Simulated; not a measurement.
# C2H6FInSi: results and run times by method

C2H6FInSi has 11 atoms, and is taken here as neutral and with spin multiplicity 1. A run at the r²SCAN-D4/def2-SVP level (116 basis functions) needed 2.8 s, on 2 threads of an Arm Neoverse V1. Every run below took under ten seconds.

Neighbour distances: In–Si 2.95 Å, In–F 2.10 Å, Si–C 1.92 to 1.93 Å, C–H 1.09 Å. Single points, computed with an electronic-structure code. Hardware for each run: 2 threads of an Arm Neoverse V1.

| Method | Basis | Energy (hartree) | Wall time | Notes |
| --- | --- | --- | --- | --- |
| r²SCAN-D4 | def2-SVP (116 functions) | −659.03107 | 2.8 s | no search from other starts; core potential |
| HF | STO-3G (57 functions) | −6144.74223 | 0.62 s |  |

No cost ratio is given, since the runs differ in settings.

The r²SCAN-D4/def2-SVP run was launched with `dft run input.yaml --threads 2 --pin off --max-ram 4350MiB --events-out events.jsonl --progress --plain --runs-dir runs`.

Each time is the wall time of a single run on a shared host, where other jobs can slow it. The times of the program are those of a development build of December 2026. Unless noted, its times include a search for a lower state from other starts. Results belong to these settings; their convergence is not shown here.
